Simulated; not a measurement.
# C3H6N2 at 3 levels of theory: results, times and hardware

C3H6N2 (SMILES C1=NNCC1) has 11 atoms, and is taken here as neutral and with spin multiplicity 1. A run at the CCSD(T)/def2-SVP level (100 basis functions) needed 7.8 s, on 2 threads of an Intel Xeon at 2.7 GHz. Every run below took under ten seconds.

Neighbour distances include: N–N 1.38 Å, C–N 1.30 to 1.48 Å, C–C 1.52 to 1.54 Å, N–H 1.02 Å. Single points, run with an electronic-structure code. Each one ran with 2 threads of an Intel Xeon at 2.7 GHz.

| Method | Basis | Energy (hartree) | Correlation energy (hartree) | Wall time | Notes |
| --- | --- | --- | --- | --- | --- |
| MP2 | def2-TZVPP (239 functions) | −226.93007 | −0.90570 | 7.2 s | 5 frozen orbitals |
| CCSD(T) | def2-SVP (100 functions) | −226.57913 | −0.81085 | 7.8 s | 5 frozen orbitals |

No ratio is drawn from the two times, since the runs differ in settings.

Another geometry was used too. Neighbour distances include: N–N 1.35 Å, C–N 1.27 to 1.47 Å, C–C 1.51 to 1.54 Å, N–H 1.01 Å. Single point, computed with an electronic-structure code. Settings: def2-SVP (100 functions); no search from other starts. r²SCAN-D4 took 1.3 s on 2 threads of an Intel Xeon at 2.7 GHz. Result: energy −227.08261 hartree.

The CCSD(T)/def2-SVP run was launched with `dft run input.yaml --threads 2 --pin off --max-ram 4350MiB --events-out events.jsonl --progress --plain --runs-dir runs`.

Each time is the wall time of a single run on a host shared with other jobs, which makes it rough. The times of the program are those of a development build of December 2026. Unless noted, its times include a search for a lower state from other starts. The results hold for the settings shown, and need not be converged.
